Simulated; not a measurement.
# CH5OS: results and run times by method

CH5OS has 8 atoms, and is taken here with a charge of +1 and with spin multiplicity 1. A run at the CCSD(T)/def2-TZVPP level (174 basis functions) needed 35 s, on 2 threads of an Intel Xeon Platinum 8259CL (Cascade Lake). Every run below took under a minute.

Neighbour distances include: S–O 1.60 Å, C–S 1.58 Å, S–H 1.35 Å, O–H 0.97 Å. Single points, run with an electronic-structure code. Settings: def2-TZVPP (174 functions). Each run used 2 threads of an Intel Xeon Platinum 8259CL (Cascade Lake).

| Method | Energy (hartree) | Correlation energy (hartree) | HOMO–LUMO gap (eV) | Wall time | Notes |
| --- | --- | --- | --- | --- | --- |
| PBE-D4 | −513.89097 | – | – | 2.5 s |  |
| r²SCAN-D4 | −514.10225 | – | – | 3.8 s |  |
| B3LYP-D4 | −514.21289 | – | – | 3.5 s |  |
| PBE0-D4 | −513.92253 | – | 6.97 | 3.3 s |  |
| ωB97M-V | −514.10636 | – | – | 9.0 s |  |
| CCSD(T) | −513.49248 | −0.66370 | – | 35 s | 7 frozen orbitals |

With matching settings and hardware, r²SCAN-D4 took about 1.5 times as long as PBE-D4, ωB97M-V about 3.6 times and CCSD(T) about 14 times.

The CCSD(T) run was launched with `dft run in.yaml --threads 2 --pin off --events-out ev --progress --plain --max-ram 4352MiB`.

Times are wall-clock times, each measured once on a host shared with other jobs, which makes it rough. The times of the program are those of a development build of December 2026. Unless noted, its times include a search for a lower state from other starts. The results hold for the settings shown, and need not be converged.
